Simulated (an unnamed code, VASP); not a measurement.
# Mg3ZnS4 at 2 levels of theory: results, times and hardware

The system is a crystal of composition Mg3ZnS4. A relaxation of cell and atoms at the r²SCAN+rVV10 level (8 atoms, 6×6×2 k mesh) took 31 min in VASP, with 1 MPI rank on an AMD EPYC (Zen 5).

Starting cell: 8 atoms, space group P4/mmm, edges of 3.638, 3.638 and 10.277 Å, angles of 90°, 17.00 Å³ per atom. Relaxation of cell and atoms, run with VASP 6.6.1. Settings: plane waves to 660 eV with PAW (Mg, S, Zn); a 6×6×2 k mesh; no spin polarisation. r²SCAN+rVV10 took 31 min with 1 MPI rank on an AMD EPYC (Zen 5). Result: relaxed volume 17.06 Å³/atom, gap 1.51 eV.

The time of r²SCAN+rVV10 includes a first relaxation with PBE, which took 5.0 min.

Another cell: 8 atoms, space group P4/mmm, edges of 3.677, 3.677 and 10.397 Å, angles of 90°, 17.58 Å³ per atom. Single point with forces and stress, run with the unnamed code. Settings: plane waves to 420 eV with PAW; a 6×6×2 k mesh; no spin polarisation. PBE result: gap 1.03 eV, pressure 0.0 GPa.

Each step of the r²SCAN+rVV10 run was launched with `mpirun -np 1 vasp_std > vasp.out`.

Each time is the wall time of a single run on a host shared with other jobs, which makes it rough. Gaps are read on the k mesh, which can miss the band edges. The results hold for the settings shown, and need not be converged.
